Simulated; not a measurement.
# The cost of calculations on C4H6BBrSi

C4H6BBrSi (SMILES BC1=C[SiH2]C=C1Br) has 13 atoms, and is taken here as neutral and with spin multiplicity 1. A run at the r²SCAN-D4/def2-SVP level (150 basis functions) needed 4.5 s, on 2 threads of an Arm Neoverse V2. Every run below took under ten seconds.

Neighbour distances include: C–Br 1.91 Å, Si–C 1.88 to 1.89 Å, C–C 1.34 to 1.48 Å, B–C 1.55 Å. Single points, run with an electronic-structure code. Each run used 2 threads of an Arm Neoverse V2.

| Method | Basis | Energy (hartree) | HOMO–LUMO gap (eV) | Wall time | Notes |
| --- | --- | --- | --- | --- | --- |
| r²SCAN-D4 | def2-SVP (150 functions) | −3043.78899 | 2.73 | 4.5 s | no search from other starts |
| HF | STO-3G (58 functions) | −3007.71026 | – | 0.44 s |  |

No ratio is drawn from the two times, since the runs differ in settings.

The r²SCAN-D4/def2-SVP run was launched with `dft run input.yaml --threads 2 --pin off --max-ram 5220MiB --events-out events.jsonl --progress --plain --runs-dir runs`.

Each time is the wall time of a single run on a shared host, where other jobs can slow it. The program was a development build of December 2026, and later builds may differ in speed. Unless noted, its times include a search for a lower state from other starts. Results belong to these settings; their convergence is not shown here.
